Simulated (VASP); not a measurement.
# The cost of calculations on Sr4Zr3TiO12

The system is a periodic cell of composition Sr4Zr3TiO12. A run at the r²SCAN level (40 atoms, 1×1×1 shifted k mesh) took 37 min in VASP, with 1 MPI rank on an Intel Xeon Platinum 8259CL (Cascade Lake).

Cell: 40 atoms, edges of 8.086 Å, angles of 90°, 13.22 Å³ per atom. Single points with forces and stress, computed with VASP 6.6.1. Settings: plane waves to 520 eV with PAW (O, Sr_sv, Ti_sv, Zr_sv); a 1×1×1 shifted k mesh; no spin polarisation; symmetry off. Hardware for each run: 1 MPI rank on an Intel Xeon Platinum 8259CL (Cascade Lake).
- PBEsol: 16 min; gap 3.41 eV, pressure 0.6 GPa, largest force 0.094 eV/Å
- r²SCAN: 37 min; gap 3.86 eV, pressure 3.1 GPa, largest force 0.214 eV/Å

On like hardware and at like settings, r²SCAN took about 2.3 times as long as PBEsol. The gap is 0.45 eV wider with r²SCAN than with PBEsol. The time of r²SCAN includes a first step with PBE, which took 13 min.

Each step of the r²SCAN run was launched with `mpirun -np 1 vasp_std > vasp.out`.

Each time is the wall time of a single run on a host shared with other jobs, which makes it rough. Gaps are read on the k mesh, which can miss the band edges. The 1×1×1 mesh is coarse, and a denser one would cost more. Results belong to these settings; their convergence is not shown here.
